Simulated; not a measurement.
The cost of calculations on Na2Te

Na2Te has 3 atoms, and is taken here as neutral and with spin multiplicity 1. A run at the CCSD(T)/def2-TZVPP level (114 basis functions) needed 4.1 s, on 4 threads of an Arm Neoverse V2, building on an earlier run. Every run below took under ten seconds.

Neighbour distances: Na–Te 2.75 Å. Single points, computed with an electronic-structure code. Hardware for each run: 4 threads of an Arm Neoverse V2.

Method      Basis                       Energy (hartree)  Correlation energy (hartree)  HOMO–LUMO gap (eV)  Dipole (D)  Wall time  Notes
BLYP-D4     def2-TZVP (114 functions)   −592.64260        –                             1.18                –           1.1 s      no search from other starts; core potential; started from an earlier run
PBE-D4      def2-TZVP (114 functions)   −592.45149        –                             1.33                7.27        1.5 s      no search from other starts; core potential; started from an earlier run; also forces
B97M-V      def2-TZVP (114 functions)   −592.59225        –                             1.36                –           3.4 s      no search from other starts; core potential; started from an earlier run
r²SCAN-D4   def2-TZVP (114 functions)   −592.73448        –                             1.80                –           2.0 s      no search from other starts; core potential; started from an earlier run
HF          STO-3G (45 functions)       −6866.88458       –                             11.58               –           0.15 s     no search from other starts
B3LYP-D4    def2-TZVP (114 functions)   −592.80953        –                             2.21                –           1.2 s      no search from other starts; core potential; started from an earlier run
r²SCAN0-D4  def2-TZVP (114 functions)   −592.69417        –                             2.89                –           2.2 s      no search from other starts; core potential; started from an earlier run
ωB97M-V     def2-TZVP (114 functions)   −592.63032        –                             5.30                –           4.0 s      no search from other starts; core potential; started from an earlier run
PBE-QIDH    def2-SVPD (71 functions)    −591.89972        –                             –                   –           7.5 s      6 frozen orbitals; core potential; also forces
MP2         def2-TZVP (114 functions)   −591.59940        −0.80592                      –                   –           0.85 s     6 frozen orbitals; no search from other starts; core potential; started from an earlier run
RPA@PBE     def2-TZVP (114 functions)   −591.86671        −1.09491                      –                   –           1.9 s      6 frozen orbitals; no search from other starts; core potential; started from an earlier run
CCSD(T)     def2-TZVPP (114 functions)  −591.60166        −0.80817                      –                   –           4.1 s      6 frozen orbitals; no search from other starts; core potential; started from an earlier run

No ratio to PBE-D4/def2-TZVP is drawn for the higher levels, since the runs differ in settings.

The CCSD(T)/def2-TZVPP run was launched with:
    dft run in.yaml --threads 4 --pin off --events-out ev --progress --plain --max-ram 3916MiB

Each time is the wall time of a single run on a shared host, where other jobs can slow it. The times of the program are those of a development build of December 2026. Unless noted, its times include a search for a lower state from other starts. Results belong to these settings; their convergence is not shown here.
